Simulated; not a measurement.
# Al3As3 at 3 levels of theory: results, times and hardware

Al3As3 has 6 atoms, and is taken here as neutral and with spin multiplicity 3, which need not be its ground state. A run at the PBE0-D4/def2-TZVPD level (291 basis functions) took 61 s, on 4 threads of an Arm Neoverse V2. Every run below took under five minutes.

Neighbour distances: Al–As 2.33 Å, Al–Al 2.87 Å. Single points, run with an electronic-structure code. Settings: def2-TZVPD (291 functions); unrestricted; no search from other starts. Hardware for each run: 4 threads of an Arm Neoverse V2.
- PBE-D4 (started from an earlier run): 21 s; energy −7433.65918 hartree
- r²SCAN-D4 (started from an earlier run): 78 s; energy −7434.94711 hartree
- PBE0-D4: 61 s; energy −7433.89965 hartree

No ratio to PBE-D4 is drawn for r²SCAN-D4 or PBE0-D4, because of different settings or a start from an earlier run.

The PBE0-D4 run was launched with `dft run in.yaml --threads 4 --pin off --events-out ev --progress --plain --max-ram 4787MiB`.

Each time is the wall time of a single run on a host shared with other jobs, which makes it rough. The times of the program are those of a development build of December 2026. The results hold for the settings shown, and need not be converged.
